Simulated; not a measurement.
# B5N6: results and run times by method

B5N6 has 11 atoms, and is taken here with a charge of −1 and with spin multiplicity 1. A run at the RPA@PBE/def2-SVPD level (220 basis functions) needed 15 s, on 4 threads of an Intel Xeon at 2.5 GHz, building on an earlier run. Every run below took under a minute.

Neighbour distances: N–N 1.37 Å, B–N 1.28 to 1.38 Å. Single points, computed with an electronic-structure code. Settings: no search from other starts. Each one ran with 4 threads of an Intel Xeon at 2.5 GHz.

| Method | Basis | Energy (hartree) | Correlation energy (hartree) | HOMO–LUMO gap (eV) | Wall time | Notes |
| --- | --- | --- | --- | --- | --- | --- |
| PBE-D4 | def2-SVPD (220 functions) | −452.18239 | – | 2.54 | 5.5 s | started from an earlier run |
| r²SCAN-D4 | def2-TZVPD (407 functions) | −452.93621 | – | 2.80 | 20 s | started from an earlier run |
| HF | aug-cc-pVDZ (253 functions) | −450.41228 | – | – | 6.5 s |  |
| B3LYP-D4 | 6-31G (99 functions) | −452.89209 | – | 4.51 | 3.3 s |  |
| PBE0-D4 | def2-SVPD (220 functions) | −452.18487 | – | 4.16 | 9.0 s | started from an earlier run |
| MP2 | def2-SVPD (220 functions) | −451.40462 | −1.36692 | – | 13 s | 11 frozen orbitals; started from an earlier run |
| RPA@PBE | def2-SVPD (220 functions) | −452.00142 | −2.06272 | – | 15 s | 11 frozen orbitals; started from an earlier run |

No ratio to PBE-D4/def2-SVPD is drawn for the higher levels, because of different settings or a start from an earlier run.

The RPA@PBE/def2-SVPD run was launched with `dft run in.yaml --threads 4 --pin off --events-out ev --progress --plain --max-ram 4787MiB`.

Each time is the wall time of a single run on a shared host, where other jobs can slow it. The times of the program are those of a development build of December 2026. The results hold for the settings shown, and need not be converged.
